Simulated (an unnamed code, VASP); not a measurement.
# How long does HSE06 take for Mg15HfCl32?

The system is a slab of composition Mg15HfCl32. A run at the HSE06 level (48 atoms, 1×1×1 k mesh) finished in 99 s in the unnamed code, on one NVIDIA H100 GPU and 2 threads of an AMD EPYC 7R13 (Zen 3).

Cell: 48 atoms, edges of 14.469, 14.469 and 18.000 Å, angles of 90°, 90° and 120°. Single point with forces, populations and analysis of states, computed with the unnamed code. Settings: plane waves to 420 eV with PAW; a 1×1×1 k mesh; no spin polarisation. HSE06 took 99 s on one NVIDIA H100 GPU and 2 threads of an AMD EPYC 7R13 (Zen 3). Result: gap 1.13 eV, largest force 0.261 eV/Å.

The cell is the same as above. Single point with forces and stress, computed with VASP 6.6.1. Settings: plane waves to 520 eV with PAW (Cl, Hf_pv, Mg); a 1×1×1 k mesh; no spin polarisation; PBEsol with 1 MPI rank on an Intel Xeon 6975P-C (Granite Rapids). Result: no gap, largest force 0.032 eV/Å.

The HSE06 run was launched with `dft run in.yaml --threads 2 --pin off --max-ram 30400MiB --runs-dir r --events-out ev --progress --plain --backend cuda --devices 0, --max-vram 18GiB`.

Each time is the wall time of a single run on a host shared with other jobs, which makes it rough. Other jobs may have used the GPU too. The unnamed code was a development build of December 2026, and later builds may differ in speed. Gaps lie between the cell's highest filled and lowest empty level on the k mesh. The 1×1×1 mesh is coarse, and a denser one would cost more. The results hold for the settings shown, and need not be converged.
